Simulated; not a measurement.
# How long does PBE0 take for GeSiAsH5?

GeSiAsH5 (SMILES [SiH3][As]=[GeH2]) has 8 atoms, and is taken here as neutral and with spin multiplicity 3, which need not be its ground state. A run at the PBE0/def2-TZVPD level (196 basis functions) needed 6.9 s, on 2 threads of an Intel Xeon 6975P-C (Granite Rapids). Every run below took under ten seconds.

Neighbour distances: Ge–As 2.22 Å, Si–As 2.37 Å, Ge–H 1.54 Å, Si–H 1.50 Å. Single point, computed with an electronic-structure code. Settings: def2-TZVPD (196 functions); unrestricted. PBE0 took 6.9 s on 2 threads of an Intel Xeon 6975P-C (Granite Rapids). Result: energy −4604.64871 hartree.

Another geometry was used too. Neighbour distances: Ge–As 2.22 Å, Si–As 2.33 Å, Ge–H 1.54 to 1.55 Å, Si–H 1.47 Å. Single point, run with an electronic-structure code. Settings: def2-SVP (107 functions); unrestricted; no search from other starts. r²SCAN-D4 took 1.9 s on 2 threads of an Intel Xeon 6975P-C (Granite Rapids). Result: energy −4604.62693 hartree.

The PBE0/def2-TZVPD run was launched with `dft run input.yaml --threads 2 --pin off --max-ram 4350MiB --events-out events.jsonl --progress --plain --runs-dir runs`.

Times are wall-clock times, each measured once on a shared host, where other jobs can slow it. The program was a development build of December 2026, and later builds may differ in speed. Unless noted, its times include a search for a lower state from other starts. Results belong to these settings; their convergence is not shown here.
